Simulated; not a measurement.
The cost of calculations on BSi2H7

BSi2H7 has 10 atoms, and is taken here as neutral and with spin multiplicity 1. A run at the CCSD(T)/def2-TZVPP level (213 basis functions) needed 20 s, on 2 threads of an Intel Xeon 6975P-C (Granite Rapids). Every run below took under a minute.

Neighbour distances: Si–Si 2.58 Å, B–Si 1.88 to 2.17 Å, Si–H 1.48 to 1.51 Å, B–H 1.20 Å. Single points, computed with an electronic-structure code. Settings: def2-TZVPP (213 functions). Each one ran with 2 threads of an Intel Xeon 6975P-C (Granite Rapids).

Method     Energy (hartree)  Correlation energy (hartree)  HOMO–LUMO gap (eV)  Wall time  Notes
PBE-D4     −607.66187        –                             –                   1.3 s
r²SCAN-D4  −607.93730        –                             –                   2.1 s
B3LYP-D4   −608.07586        –                             –                   1.6 s
PBE0-D4    −607.72937        –                             5.30                1.6 s
ωB97M-V    −607.92697        –                             –                   4.6 s
CCSD(T)    −607.03510        −0.45919                      –                   20 s       11 frozen orbitals

On like hardware and at like settings, r²SCAN-D4 took about 1.6 times as long as PBE-D4, ωB97M-V about 3.5 times and CCSD(T) about 15 times.

The CCSD(T) run was launched with:
    dft run in.yaml --threads 2 --pin off --events-out ev --progress --plain --max-ram 4352MiB

Times are wall-clock times, each measured once on a host shared with other jobs, which makes it rough. The program was a development build of December 2026, and later builds may differ in speed. Unless noted, its times include a search for a lower state from other starts. The results hold for the settings shown, and need not be converged.
